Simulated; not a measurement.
# Si2N2H6OF2 at 8 levels of theory: results, times and hardware

Si2N2H6OF2 (SMILES N[SiH](O)[Si](N)(F)F) has 13 atoms, and is taken here as neutral and with spin multiplicity 1. A run at the CCSD(T)/def2-TZVPP level (323 basis functions) needed 5.5 s, on one NVIDIA H100 GPU and 2 threads of an AMD EPYC 7R13 (Zen 3).

Neighbour distances include: Si–Si 2.34 Å, Si–F 1.59 to 1.60 Å, Si–O 1.65 Å, Si–N 1.70 to 1.72 Å. Single points, run with an electronic-structure code. Each run used one NVIDIA H100 GPU and 2 threads of an AMD EPYC 7R13 (Zen 3).

| Method | Basis | Energy (hartree) | Correlation energy (hartree) | HOMO–LUMO gap (eV) | Dipole (D) | Wall time | Notes |
| --- | --- | --- | --- | --- | --- | --- | --- |
| PBE-D4 | def2-TZVPP (323 functions) | −966.77494 | – | 5.30 | 3.39 | 3.8 s | also forces |
| r²SCAN-D4 | def2-TZVPP (323 functions) | −967.24512 | – | 5.96 | 3.43 | 4.3 s | also forces |
| B3LYP-D4 | def2-TZVPP (323 functions) | −967.53194 | – | 7.07 | 3.39 | 4.6 s | also forces |
| PBE0-D4 | def2-TZVPP (323 functions) | −966.83731 | – | 7.51 | – | 4.4 s |  |
| ωB97X-V | def2-TZVPP (323 functions) | −967.25034 | – | 11.88 | – | 4.8 s |  |
| B2PLYP | def2-TZVPP (323 functions) | −966.99708 | – | – | – | 3.2 s | 15 frozen orbitals |
| MP2 | def2-QZVPP (605 functions) | −966.02388 | −1.51704 | – | – | 4.0 s | 15 frozen orbitals |
| CCSD(T) | def2-TZVPP (323 functions) | −965.94743 | −1.47847 | – | – | 5.5 s | 15 frozen orbitals |

No ratio to PBE-D4/def2-TZVPP is drawn for the higher levels, because of different settings or a GPU on a shared host.

The CCSD(T)/def2-TZVPP run was launched with `dft run in.yaml --threads 2 --pin off --events-out ev --progress --plain --max-ram 22528MiB --backend cuda --devices 0, --max-vram 18GiB`.

Times are wall-clock times, each measured once on a shared host, where other jobs can slow it. Other jobs may have used the GPU too. The program was a development build of December 2026, and later builds may differ in speed. Unless noted, its times include a search for a lower state from other starts. Results belong to these settings; their convergence is not shown here.
